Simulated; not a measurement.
# The cost of calculations on Cs2Ga2Sn

The system is a crystal of composition Cs2Ga2Sn. A run at the r²SCAN level (5 atoms, 8×8×8 k mesh) needed 36 s, on 1 thread of an AMD EPYC 9R45 (Zen 5). Every run below took under five minutes.

Cell: 5 atoms, space group Immm, edges of 7.447 Å, angles of 143.5°, 116.4° and 75.6°, 43.12 Å³ per atom. Single points with forces and stress, computed with an electronic-structure code. Settings: an 8×8×8 k mesh; no spin polarisation. Each one ran with 1 thread of an AMD EPYC 9R45 (Zen 5).
- PBE (plane waves to 420 eV with PAW; also bands on a path, DOS, Bader charges, populations and fields on a grid): 71 s; no gap, pressure 0.0 GPa, largest force 0.002 eV/Å
- r²SCAN (plane waves to 500 eV with PAW): 36 s; no gap, pressure −0.7 GPa, largest force 0.189 eV/Å

No ratio is drawn from the two times, since the runs differ in settings.

The r²SCAN run was launched with `dft run input.yaml --threads 1 --pin off --max-ram 2560MiB --backend cpu --events-out ev --progress --plain --runs-dir out`.

Each time is the wall time of a single run on a host shared with other jobs, which makes it rough. The times of the program are those of a development build of December 2026. The results hold for the settings shown, and need not be converged.
